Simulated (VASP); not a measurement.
# The cost of calculations on Ti2CrB2

The system is a crystal of composition Ti2CrB2. A run at the r²SCAN level (10 atoms, 3×3×6 k mesh) finished in 6.1 min in VASP, with 1 MPI rank on an Intel Xeon. Every run below took under ten minutes.

Cell: 10 atoms, space group P4/mbm, edges of 5.811, 5.811 and 3.142 Å, angles of 90°, 10.61 Å³ per atom. Single points with forces and stress, run with VASP 6.6.1. Settings: a 3×3×6 k mesh; no spin polarisation. Each run used 1 MPI rank on an Intel Xeon.

| Method | Basis | Gap (eV) | Pressure (GPa) | Largest force (eV/Å) | Wall time | Notes |
| --- | --- | --- | --- | --- | --- | --- |
| LDA | PAW (B, Cr_pv, Ti_sv), 500 eV | none | −9.9 | 0.403 | 64 s |  |
| r²SCAN | PAW (B, Cr_pv, Ti_sv), 550 eV | none | 0.9 | 0.444 | 6.1 min | also fields on a grid |

No cost ratio is given, since the runs differ in settings. The time of r²SCAN includes a first step with PBE, which took 84 s.

Each step of the r²SCAN run was launched with `mpirun -np 1 vasp_std > vasp.out`.

Each time is the wall time of a single run on a host shared with other jobs, which makes it rough. The results hold for the settings shown, and need not be converged.
